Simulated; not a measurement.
BSnPH4: results and run times by method

BSnPH4 (SMILES B[P]=[SnH2]) has 7 atoms, and is taken here as neutral and with spin multiplicity 1. A run at the r²SCAN-D4/def2-SVP level (78 basis functions) finished in 3.0 s, on 1 thread of an Arm Neoverse V2. Every run below took under ten seconds.

Neighbour distances: Sn–P 2.43 Å, B–P 1.80 Å, Sn–H 1.81 to 1.89 Å, B–H 1.17 Å. Single points, run with an electronic-structure code. Each one ran with 1 thread of an Arm Neoverse V2.

Method     Basis                    Energy (hartree)  HOMO–LUMO gap (eV)  Wall time  Notes
r²SCAN-D4  def2-SVP (78 functions)  −582.73772        2.56                3.0 s      no search from other starts; core potential
HF         STO-3G (45 functions)    −6326.80972       –                   0.78 s

No ratio is drawn from the two times, since the runs differ in settings.

The r²SCAN-D4/def2-SVP run was launched with:
    dft run input.yaml --threads 1 --pin off --max-ram 2610MiB --events-out events.jsonl --progress --plain --runs-dir runs

Times are wall-clock times, each measured once on a host shared with other jobs, which makes it rough. The program was a development build of December 2026, and later builds may differ in speed. Unless noted, its times include a search for a lower state from other starts. Results belong to these settings; their convergence is not shown here.
